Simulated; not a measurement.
# BSi2PH8 at 2 levels of theory: results, times and hardware

BSi2PH8 (SMILES BP([SiH3])[SiH3]) has 12 atoms, and is taken here as neutral and with spin multiplicity 3, which need not be its ground state. A run at the PBE0/def2-TZVPD level (238 basis functions) took 7.5 s, on 2 threads of an Intel Xeon 6975P-C (Granite Rapids). Every run below took under ten seconds.

Neighbour distances: Si–P 2.25 Å, B–P 1.86 Å, Si–H 1.49 Å, B–H 1.20 Å. Single point, computed with an electronic-structure code. Settings: def2-TZVPD (238 functions); unrestricted. PBE0 took 7.5 s on 2 threads of an Intel Xeon 6975P-C (Granite Rapids). Result: energy −949.48425 hartree.

Another geometry was used too. Neighbour distances: Si–P 2.22 Å, B–P 1.82 Å, Si–H 1.46 to 1.47 Å, B–H 1.17 Å. Single point, computed with an electronic-structure code. Settings: def2-SVP (108 functions); unrestricted; no search from other starts. r²SCAN-D4 took 1.9 s on 2 threads of an Intel Xeon 6975P-C (Granite Rapids). Result: energy −949.44808 hartree.

The PBE0/def2-TZVPD run was launched with `dft run input.yaml --threads 2 --pin off --max-ram 4350MiB --events-out events.jsonl --progress --plain --runs-dir runs`.

Each time is the wall time of a single run on a host shared with other jobs, which makes it rough. The program was a development build of December 2026, and later builds may differ in speed. Unless noted, its times include a search for a lower state from other starts. The results hold for the settings shown, and need not be converged.
